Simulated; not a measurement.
# How long does PBE0 take for C25H27N3Si2?

C25H27N3Si2 (SMILES C[Si](C)(C)C#Cc1ccc(-c2ccc(-c3ccc(C#C[Si](C)(C)C)nc3)nc2)nc1) has 57 atoms, and is taken here as neutral and with spin multiplicity 3, which need not be its ground state. A run at the PBE0-D4/def2-TZVP level (1104 basis functions) finished in 31 s, on one NVIDIA H100 GPU and 2 threads of an AMD EPYC 7R13 (Zen 3). Every run below took under five minutes.

Neighbour distances: Si–C 1.85 to 1.88 Å, C–N 1.32 to 1.35 Å, C–C 1.23 to 1.48 Å, C–H 1.09 to 1.10 Å. Single points, run with an electronic-structure code. Settings: unrestricted; density fitting. Each one ran with one NVIDIA H100 GPU and 2 threads of an AMD EPYC 7R13 (Zen 3).
- PBE-D4 (def2-TZVP, 1104 functions; no search from other starts; started from an earlier run): 16 s; energy −1710.81301 hartree
- HF (6-31++G**, 710 functions): 2.3 min; energy −1703.62247 hartree
- PBE0-D4 (def2-TZVP, 1104 functions; no search from other starts): 31 s; energy −1710.94216 hartree

No ratio to PBE-D4/def2-TZVP is drawn for PBE0-D4/def2-TZVP, since the runs differ in settings. ⟨S²⟩ of the unrestricted determinant reaches 4.07, against 2.00 for a pure spin state.

The PBE0-D4/def2-TZVP run was launched with `dft run in.yaml --threads 2 --pin off --events-out ev --progress --plain --max-ram 32768MiB --backend cuda --devices 0, --max-vram 18GiB`.

Each time is the wall time of a single run on a shared host, where other jobs can slow it. Other jobs may have used the GPU too. The program was a development build of December 2026, and later builds may differ in speed. Unless noted, its times include a search for a lower state from other starts. The results hold for the settings shown, and need not be converged.
